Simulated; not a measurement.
# SiH3SO at 6 levels of theory: results, times and hardware

SiH3SO has 6 atoms, and is taken here as neutral and with spin multiplicity 2. A run at the CCSD(T)/def2-TZVPP level (157 basis functions) needed 82 s, on 2 threads of an Arm Neoverse V1.

Neighbour distances: Si–S 2.67 Å, Si–O 1.67 Å, S–H 1.34 to 1.35 Å, O–H 0.96 Å. Single points, computed with an electronic-structure code. Settings: def2-TZVPP (157 functions); unrestricted. Each run used 2 threads of an Arm Neoverse V1.

| Method | Energy (hartree) | Correlation energy (hartree) | Wall time | Notes |
| --- | --- | --- | --- | --- |
| PBE-D4 | −764.34435 | – | 3.2 s |  |
| r²SCAN-D4 | −764.64621 | – | 7.0 s |  |
| B3LYP-D4 | −764.78737 | – | 3.9 s |  |
| PBE0-D4 | −764.39913 | – | 4.0 s |  |
| ωB97M-V | −764.66770 | – | 14 s |  |
| CCSD(T) | −763.68749 | −0.57991 | 82 s | 11 frozen orbitals |

No ratio to PBE-D4 is drawn for the higher levels, because of different settings or searches for a lower state.

The CCSD(T) run was launched with `dft run in.yaml --threads 2 --pin off --events-out ev --progress --plain --max-ram 4352MiB`.

Each time is the wall time of a single run on a host shared with other jobs, which makes it rough. The times of the program are those of a development build of December 2026. Unless noted, its times include a search for a lower state from other starts. Results belong to these settings; their convergence is not shown here.
